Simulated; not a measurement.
# The cost of calculations on SnSi2H3OBr

SnSi2H3OBr (SMILES [Br][Sn]1=[SiH]O[SiH-]1.[H+]) has 8 atoms, and is taken here as neutral and with spin multiplicity 1. A run at the r²SCAN-D4/def2-SVP level (123 basis functions) finished in 3.6 s, on 2 threads of an Intel Xeon Platinum 8259CL (Cascade Lake). Every run below took under ten seconds.

Neighbour distances: Sn–Br 2.62 Å, Sn–Si 2.92 Å, Si–O 1.64 Å, Si–H 1.48 Å. No bond of normal length joins SnSi2H2OBr and H, which come within 2.35 Å. Single points, run with an electronic-structure code. Each one ran with 2 threads of an Intel Xeon Platinum 8259CL (Cascade Lake).
- r²SCAN-D4 (def2-SVP, 123 functions; no search from other starts; core potential): 3.6 s; energy −3443.87072 hartree, HOMO–LUMO gap 1.34 eV
- HF (STO-3G, 71 functions): 1.5 s; energy −9154.59400 hartree

No ratio is drawn from the two times, since the runs differ in settings.

The r²SCAN-D4/def2-SVP run was launched with `dft run input.yaml --threads 2 --pin off --max-ram 4350MiB --events-out events.jsonl --progress --plain --runs-dir runs`.

Times are wall-clock times, each measured once on a host shared with other jobs, which makes it rough. The program was a development build of December 2026, and later builds may differ in speed. Unless noted, its times include a search for a lower state from other starts. Results belong to these settings; their convergence is not shown here.
